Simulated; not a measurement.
# The cost of calculations on C5H9BF2

C5H9BF2 (SMILES CC=C(CC)B(F)F) has 17 atoms, and is taken here as neutral and with spin multiplicity 1. A run at the CCSD(T)/def2-SVP level (157 basis functions) needed 57 s, on 4 threads of an Arm Neoverse V2. Every run below took under a minute.

Neighbour distances: B–F 1.33 Å, C–C 1.36 to 1.53 Å, B–C 1.55 Å, C–H 1.10 Å. Single points, computed with an electronic-structure code. Hardware for each run: 4 threads of an Arm Neoverse V2.

| Method | Basis | Energy (hartree) | Correlation energy (hartree) | Wall time | Notes |
| --- | --- | --- | --- | --- | --- |
| MP2 | def2-TZVPP (374 functions) | −419.87436 | −1.43306 | 12 s | 8 frozen orbitals |
| CCSD(T) | def2-SVP (157 functions) | −419.19495 | −1.24173 | 57 s | 8 frozen orbitals |

No cost ratio is given, since the runs differ in settings.

Another geometry was used too. Neighbour distances: B–F 1.32 Å, C–C 1.34 to 1.53 Å, B–C 1.55 Å, C–H 1.08 to 1.09 Å. Single point, run with an electronic-structure code. Settings: def2-SVP (157 functions); no search from other starts. r²SCAN-D4 took 2.1 s on 4 threads of an Arm Neoverse V2. Result: energy −420.06816 hartree.

The CCSD(T)/def2-SVP run was launched with `dft run input.yaml --threads 4 --pin off --max-ram 7830MiB --events-out events.jsonl --progress --plain --runs-dir runs`.

Each time is the wall time of a single run on a host shared with other jobs, which makes it rough. The times of the program are those of a development build of December 2026. Unless noted, its times include a search for a lower state from other starts. The results hold for the settings shown, and need not be converged.
